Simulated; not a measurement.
MgGa2O4 at 3 levels of theory: results, times and hardware

The system is a crystal of composition MgGa2O4. A run at the r²SCAN level (14 atoms, 6×6×6 k mesh) needed 65 s, on 4 threads of an Intel Xeon at 2.5 GHz (Skylake/Cascade Lake). Every run below took under five minutes.

Cell: 14 atoms, space group Fd-3m, edges of 5.975 Å, angles of 60°, 10.77 Å³ per atom. Single points with forces, stress, bands on a path, DOS and populations, computed with an electronic-structure code. Settings: a 6×6×6 k mesh; no spin polarisation. Each one ran with 4 threads of an Intel Xeon at 2.5 GHz (Skylake/Cascade Lake).

Method  Basis        Gap (eV)  Pressure (GPa)  Largest force (eV/Å)  Wall time  Notes
PBE     PAW, 420 eV  3.13      0.0             0.000                 44 s       also fields on a grid
PBEsol  PAW, 420 eV  3.03      −5.6            0.237                 44 s       also fields on a grid
r²SCAN  PAW, 500 eV  3.77      −7.3            0.311                 65 s

No ratio to PBE is drawn for r²SCAN, since the runs differ in settings.

The r²SCAN run was launched with:
    dft run input.yaml --threads 4 --pin off --max-ram 10240MiB --backend cpu --events-out ev --progress --plain --runs-dir out

Each time is the wall time of a single run on a host shared with other jobs, which makes it rough. The program was a development build of December 2026, and later builds may differ in speed. Gaps are read on the k mesh, which can miss the band edges. Results belong to these settings; their convergence is not shown here.
